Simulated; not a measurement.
# C5H8SeSi at 2 levels of theory: results, times and hardware

C5H8SeSi (SMILES CC1=C[SiH2]C=C[Se]1) has 15 atoms, and is taken here as neutral and with spin multiplicity 1. A run at the r²SCAN-D4/def2-SVP level (160 basis functions) needed 3.6 s, on 4 threads of an Arm Neoverse V1. Every run below took under ten seconds.

Neighbour distances include: C–Se 1.89 to 1.92 Å, Si–C 1.87 Å, C–C 1.33 to 1.50 Å, Si–H 1.47 Å. Single points, run with an electronic-structure code. Hardware for each run: 4 threads of an Arm Neoverse V1.

| Method | Basis | Energy (hartree) | Wall time | Notes |
| --- | --- | --- | --- | --- |
| r²SCAN-D4 | def2-SVP (160 functions) | −2885.68412 | 3.6 s | no search from other starts |
| HF | STO-3G (60 functions) | −2850.81927 | 0.48 s |  |

No cost ratio is given, since the runs differ in settings.

The r²SCAN-D4/def2-SVP run was launched with `dft run input.yaml --threads 4 --pin off --max-ram 7830MiB --events-out events.jsonl --progress --plain --runs-dir runs`.

Each time is the wall time of a single run on a shared host, where other jobs can slow it. The times of the program are those of a development build of December 2026. Unless noted, its times include a search for a lower state from other starts. The results hold for the settings shown, and need not be converged.
